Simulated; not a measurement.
# What PBE and CCSD(T) cost for CH4ClFGe

CH4ClFGe (SMILES [F][GeH2][CH2]Cl) has 8 atoms, and is taken here as neutral and with spin multiplicity 1. A run at the CCSD(T)/def2-TZVPP level (208 basis functions) needed 1.7 min, on 4 threads of an Arm Neoverse V1. Every run below took under five minutes.

Neighbour distances include: Ge–F 1.74 Å, Ge–C 1.96 Å, C–Cl 1.78 Å, Ge–H 1.53 to 1.54 Å. Single points, run with an electronic-structure code. Hardware for each run: 4 threads of an Arm Neoverse V1.

| Method | Basis | Energy (hartree) | Correlation energy (hartree) | HOMO–LUMO gap (eV) | Dipole (D) | Wall time | Notes |
| --- | --- | --- | --- | --- | --- | --- | --- |
| PBE-D4 | def2-TZVPP (208 functions) | −2677.01216 | – | 5.88 | 2.66 | 2.0 s | also forces |
| r²SCAN-D4 | def2-TZVPP (208 functions) | −2677.55979 | – | 6.48 | 2.79 | 4.4 s | also forces |
| PBE0-D4 | def2-TZVPP (208 functions) | −2677.11007 | – | 8.16 | – | 2.7 s |  |
| ωB97M-V | def2-TZVPP (208 functions) | −2677.47395 | – | 12.25 | 2.83 | 9.0 s | also forces |
| ωB97X-V | def2-TZVPP (208 functions) | −2677.36249 | – | 12.65 | – | 6.0 s |  |
| B2PLYP | def2-TZVPP (208 functions) | −2677.07509 | – | – | – | 4.1 s | 16 frozen orbitals |
| MP2 | def2-QZVPP (393 functions) | −2675.86039 | −1.19024 | – | – | 15 s | 16 frozen orbitals |
| CCSD(T) | def2-TZVPP (208 functions) | −2675.54409 | −0.93587 | – | – | 1.7 min | 16 frozen orbitals |

On like hardware and at like settings, r²SCAN-D4/def2-TZVPP took about 2.2 times as long as PBE-D4/def2-TZVPP, and ωB97M-V/def2-TZVPP about 4.5 times. No ratio to PBE-D4/def2-TZVPP is drawn for the other higher levels, since the runs differ in settings.

The CCSD(T)/def2-TZVPP run was launched with `dft run in.yaml --threads 4 --pin off --events-out ev --progress --plain --max-ram 10444MiB`.

Each time is the wall time of a single run on a host shared with other jobs, which makes it rough. The program was a development build of December 2026, and later builds may differ in speed. Unless noted, its times include a search for a lower state from other starts. Results belong to these settings; their convergence is not shown here.
